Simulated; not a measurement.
# What r²SCAN and HSE06 cost for ZrMo23S47

The system is a supercell of composition ZrMo23S47. A run at the HSE06 level (71 atoms, 1×1×1 shifted k mesh) needed 27 s, on one NVIDIA H100 GPU and 4 threads of an AMD EPYC 7R13 (Zen 3). Every run below took under a minute.

Cell: 71 atoms, edges of 10.816, 10.816 and 12.083 Å, angles of 90°, 90° and 120°, 17.24 Å³ per atom. Single points with forces, run with an electronic-structure code. Settings: a 1×1×1 shifted k mesh; no spin polarisation. Each run used one NVIDIA H100 GPU and 4 threads of an AMD EPYC 7R13 (Zen 3).

| Method | Basis | Gap (eV) | Largest force (eV/Å) | Wall time |
| --- | --- | --- | --- | --- |
| r²SCAN | PAW (an earlier set), 500 eV | 0.14 | 0.209 | 9.9 s |
| HSE06 | PAW (an earlier set), 420 eV | – | 0.561 | 27 s |

No cost ratio is given, since the runs differ in settings. At one k point in this cell, the results of HSE06 may be off.

Times are wall-clock times, each measured once on a shared host, where other jobs can slow it. Other jobs may have used the GPU too. The times of the program are those of a development build of December 2026. Gaps lie between the cell's highest filled and lowest empty level on the k mesh. The results hold for the settings shown, and need not be converged.
